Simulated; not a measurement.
# How long does HSE06 take for CrS2?

CrS2 has 3 atoms, and is taken here with a charge of −1 and with spin multiplicity 2. A run at the HSE06-D4/def2-TZVPD level (140 basis functions) finished in 4.8 s, on 4 threads of an Intel Xeon 6975P-C (Granite Rapids), building on an earlier run. Every run below took under a minute.

Neighbour distances: Cr–S 2.28 Å, S–S 2.09 Å. Single points, computed with an electronic-structure code. Settings: def2-TZVPD (140 functions); unrestricted; no search from other starts; started from an earlier run. Hardware for each run: 4 threads of an Intel Xeon 6975P-C (Granite Rapids).
- PBE-D4 (also forces): 3.0 s; energy −1840.34955 hartree
- r²SCAN-D4: 6.0 s; energy −1840.83189 hartree
- HSE06-D4: 4.8 s; energy −1840.39293 hartree
- PBE0-D4: 3.9 s; energy −1840.41509 hartree
- ωB97M-V: 46 s; energy −1840.78423 hartree

No ratio to PBE-D4 is drawn for the higher levels, since the runs differ in settings. The highest filled level lies above zero in at least one run, where the extra charge is then held only by the finite basis. ⟨S²⟩ of the unrestricted determinant reaches 2.72, against 0.75 for a pure spin state.

The HSE06-D4 run was launched with `dft run in.yaml --threads 4 --pin off --events-out ev --progress --plain --max-ram 3916MiB`.

Times are wall-clock times, each measured once on a shared host, where other jobs can slow it. The times of the program are those of a development build of December 2026. The results hold for the settings shown, and need not be converged.
